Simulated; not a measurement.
# VSi48C48 at 2 levels of theory: results, times and hardware

The system is a supercell of composition VSi48C48 with a charge of +2 per cell. A run at the HSE06 level (97 atoms, 1×1×1 shifted k mesh) needed 30 s, on one NVIDIA GB200 GPU and 8 threads of an Arm Neoverse V2. Every run below took under a minute.

Cell: 97 atoms, edges of 9.234, 10.663 and 10.076 Å, angles of 90°, 10.23 Å³ per atom. Single point with forces, populations and analysis of states, computed with an electronic-structure code. Settings: plane waves to 420 eV with PAW; a 1×1×1 shifted k mesh; spin-polarised; symmetry off. HSE06 took 30 s on one NVIDIA GB200 GPU and 8 threads of an Arm Neoverse V2. Result: largest force 0.626 eV/Å.

At one k point in this cell, the results of HSE06 may be off. The forces show that the atoms are well away from equilibrium.

Starting cell: 97 atoms, edges of 9.234, 10.663 and 10.076 Å, angles of 90°, 10.23 Å³ per atom. Its atoms' positions may differ from those above. Relaxation of the atoms, run with an electronic-structure code. Further output: populations. Settings: plane waves to 420 eV with PAW; a 1×1×1 shifted k mesh; spin-polarised; symmetry off; total moment held. PBEsol took 9.0 s on one NVIDIA GB200 GPU and 8 threads of an Arm Neoverse V2. Result: gap 0.30 eV, net moment 1.00 μB.

The HSE06 run was launched with `dft run in.yaml --threads 8 --pin off --max-ram 118750MiB --runs-dir r --events-out ev --progress --plain --backend cuda --devices 0, --max-vram 170GiB`.

Each time is the wall time of a single run on a shared host, where other jobs can slow it. Other jobs may have used the GPU too. The times of the program are those of a development build of December 2026. With spin, its times can include a search for a lower state. Gaps lie between the cell's highest filled and lowest empty level on the k mesh. Results belong to these settings; their convergence is not shown here.
